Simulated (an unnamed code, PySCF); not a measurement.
Timings for InBr: PBE, CCSD(T) and more

InBr (SMILES [Br][In]) has 2 atoms, and is taken here as neutral and with spin multiplicity 1. A run at the CCSD(T)/aug-cc-pVTZ level (101 basis functions) finished in 6.7 s in the unnamed code, on 1 thread of an Intel Xeon 6975P-C (Granite Rapids).

Neighbour distances: In–Br 2.60 Å. Single points, computed with the unnamed code. Each one ran with 1 thread of an Intel Xeon 6975P-C (Granite Rapids).

Method     Basis                        Energy (hartree)  Dipole (D)  Wall time  Notes
BLYP-D4    def2-TZVPP                   −2764.37433       3.60        1.2 s      core potential; also forces
PBE-D4     def2-TZVPP                   −2763.99730       3.59        1.1 s      core potential; also forces
r²SCAN-D4  def2-TZVPP                   −2764.43193       3.65        2.0 s      core potential; also forces
B3LYP-D4   def2-TZVPP                   −2764.48120       3.80        1.6 s      core potential; also forces
PBE0-D4    def2-TZVPP                   −2764.08120       3.79        2.1 s      core potential; also forces
ωB97M-V    def2-TZVPP                   −2764.18088       3.87        4.3 s      core potential; also forces
B2PLYP     def2-TZVPP                   −2763.78437       –           2.3 s      core potential
MP2        cc-pV5Z (194 functions)      −2762.40022       –           8.3 s
CCSD(T)    aug-cc-pVTZ (101 functions)  −2762.14637       –           6.7 s

At the same numerical settings on the same kind of machine, r²SCAN-D4/def2-TZVPP took about 1.8 times as long as PBE-D4/def2-TZVPP, and ωB97M-V/def2-TZVPP about 3.9 times. No ratio to PBE-D4/def2-TZVPP is drawn for B2PLYP/def2-TZVPP, MP2/cc-pV5Z or CCSD(T)/aug-cc-pVTZ, since the runs differ in settings.

Neighbour distances: In–Br 2.60 Å. Single points, computed with PySCF 2.14.0. Settings: def2-TZVPP (98 functions); density fitting; core potential. Each run used 1 thread of an Intel Xeon Platinum 8375C (Ice Lake).

Method     Energy (hartree)  HOMO–LUMO gap (eV)  Dipole (D)  Notes
PBE-D4     −2763.99736       3.65                3.59
r²SCAN-D4  −2764.43187       4.09                3.65
B3LYP-D4   −2764.48127       4.82                3.80
B2PLYP     −2763.78436       –                   –           13 frozen orbitals

The CCSD(T)/aug-cc-pVTZ run was launched with:
    dft run input.yaml --threads 1 --pin off --max-ram 4096MiB --backend cpu --events-out ev --progress --plain --runs-dir out

Each time is the wall time of a single run on a shared host, where other jobs can slow it. The times of the unnamed code are those of a development build of December 2026. Unless noted, its times include a search for a lower state from other starts. Results belong to these settings; their convergence is not shown here.
